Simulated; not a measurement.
# C5H15GeNSi: results and run times by method

C5H15GeNSi has 23 atoms, and is taken here with a charge of +1 and with spin multiplicity 2. A run at the RPA@HF/ANO-RCC-VTZP level (467 basis functions) finished in 8.0 s, on one NVIDIA H100 GPU and 4 threads of an AMD EPYC 7R13 (Zen 3). Every run below took under ten seconds.

Neighbour distances include: Ge–N 1.85 Å, Si–N 1.76 Å, Si–C 1.87 Å, C–N 1.39 Å. Single points, run with an electronic-structure code. Settings: unrestricted. Each run used one NVIDIA H100 GPU and 4 threads of an AMD EPYC 7R13 (Zen 3).

| Method | Basis | Energy (hartree) | Correlation energy (hartree) | Wall time | Notes |
| --- | --- | --- | --- | --- | --- |
| HSE06 | cc-pVTZ-DK (467 functions) | −2642.46955 | – | 9.0 s | also forces |
| RPA@HF | ANO-RCC-VTZP (467 functions) | −2641.15039 | −1.96468 | 8.0 s | 20 frozen orbitals; density fitting |

No cost ratio is given, since the runs differ in settings.

The RPA@HF/ANO-RCC-VTZP run was launched with `dft run in.yaml --threads 4 --pin off --events-out ev --progress --plain --max-ram 46080MiB --backend cuda --devices 0, --max-vram 37GiB`.

Each time is the wall time of a single run on a shared host, where other jobs can slow it. Other jobs may have used the GPU too. The program was a development build of December 2026, and later builds may differ in speed. Unless noted, its times include a search for a lower state from other starts. The results hold for the settings shown, and need not be converged.
